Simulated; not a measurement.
# C2H8AsN: results and run times by method

C2H8AsN has 12 atoms, and is taken here with a charge of +1 and with spin multiplicity 2. A run at the PBE0-D4/def2-TZVP level (189 basis functions) took 9.0 s, on 4 threads of an Arm Neoverse N1, building on an earlier run.

Neighbour distances: As–N 1.87 Å, C–N 1.45 Å, As–H 1.53 to 1.55 Å, C–H 1.10 to 1.11 Å. Single points, computed with an electronic-structure code. Settings: def2-TZVP (189 functions); unrestricted; no search from other starts; started from an earlier run. Each one ran with 4 threads of an Arm Neoverse N1.
- PBE-D4: 6.0 s; energy −2370.86100 hartree
- r²SCAN-D4: 13 s; energy −2371.28302 hartree
- PBE0-D4: 9.0 s; energy −2370.94063 hartree

No ratio to PBE-D4 is drawn for r²SCAN-D4 or PBE0-D4, because of a start from an earlier run.

The PBE0-D4 run was launched with `dft run in.yaml --threads 4 --pin off --events-out ev --progress --plain --max-ram 3916MiB`.

Times are wall-clock times, each measured once on a host shared with other jobs, which makes it rough. The program was a development build of December 2026, and later builds may differ in speed. The results hold for the settings shown, and need not be converged.
